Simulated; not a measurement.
# The cost of calculations on Hf7AsO15

The system is a supercell of composition Hf7AsO15 with a charge of +1 per cell. A run at the HSE06 level (23 atoms, 1×1×1 shifted k mesh) finished in 14 s, on one NVIDIA H100 GPU and 2 threads of an AMD EPYC 7R13 (Zen 3), building on an earlier run.

Cell: 23 atoms, edges of 7.192, 7.352 and 7.330 Å, angles of 58.7°, 60.8° and 60.5°, 11.91 Å³ per atom. Single points with forces, computed with an electronic-structure code. Settings: a 1×1×1 shifted k mesh; no spin polarisation. Hardware for each run: one NVIDIA H100 GPU and 2 threads of an AMD EPYC 7R13 (Zen 3).
- PBE (plane waves to 550 eV with PAW (an earlier set)): 3.5 s; gap 3.11 eV, largest force 0.011 eV/Å
- r²SCAN (plane waves to 500 eV with PAW (an earlier set)): 4.9 s; gap 3.45 eV, largest force 0.641 eV/Å
- HSE06 (plane waves to 420 eV with PAW (an earlier set); started from an earlier run; also populations and analysis of states): 14 s; gap 4.37 eV, largest force 0.938 eV/Å

No ratio to PBE is drawn for r²SCAN or HSE06, since the runs differ in settings. At one k point in this cell, the results of HSE06 may be off.

Each time is the wall time of a single run on a host shared with other jobs, which makes it rough. Other jobs may have used the GPU too. The program was a development build of December 2026, and later builds may differ in speed. Gaps lie between the cell's highest filled and lowest empty level on the k mesh. The 1×1×1 mesh is coarse, and a denser one would cost more. The results hold for the settings shown, and need not be converged.
